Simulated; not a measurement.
# The cost of calculations on BNH2OClF

BNH2OClF (SMILES F[B-]1(Cl)[NH2+]O1) has 7 atoms, and is taken here as neutral and with spin multiplicity 1. A run at the MP2/def2-TZVPP level (194 basis functions) finished in 3.3 s, on 1 thread of an Intel Xeon 6975P-C (Granite Rapids). Every run below took under ten seconds.

Neighbour distances include: B–Cl 1.80 Å, N–O 1.45 Å, B–F 1.34 Å, B–O 1.43 Å. Single points, run with an electronic-structure code. Hardware for each run: 1 thread of an Intel Xeon 6975P-C (Granite Rapids).

| Method | Basis | Energy (hartree) | Correlation energy (hartree) | HOMO–LUMO gap (eV) | Dipole (D) | Wall time | Notes |
| --- | --- | --- | --- | --- | --- | --- | --- |
| PBE0 | def2-TZVPD (218 functions) | −715.86223 | – | 8.16 | 4.46 | 6.3 s | also forces |
| MP2 | def2-TZVPP (194 functions) | −715.28683 | −0.98486 | – | – | 3.3 s | 9 frozen orbitals |
| CCSD(T) | def2-SVP (84 functions) | −714.63713 | −0.80410 | – | – | 3.6 s | 9 frozen orbitals |

No ratio to PBE0/def2-TZVPD is drawn for MP2/def2-TZVPP or CCSD(T)/def2-SVP, since the runs differ in settings.

Another geometry was used too. Neighbour distances include: B–Cl 1.78 Å, N–O 1.42 Å, B–F 1.35 Å, B–O 1.41 Å. Single point, computed with an electronic-structure code. Settings: def2-SVP (84 functions); no search from other starts. r²SCAN-D4 took 1.0 s on 1 thread of an Intel Xeon 6975P-C (Granite Rapids). Result: energy −715.66508 hartree.

The MP2/def2-TZVPP run was launched with `dft run input.yaml --threads 1 --pin off --max-ram 2610MiB --events-out events.jsonl --progress --plain --runs-dir runs`.

Each time is the wall time of a single run on a host shared with other jobs, which makes it rough. The times of the program are those of a development build of December 2026. Unless noted, its times include a search for a lower state from other starts. Results belong to these settings; their convergence is not shown here.
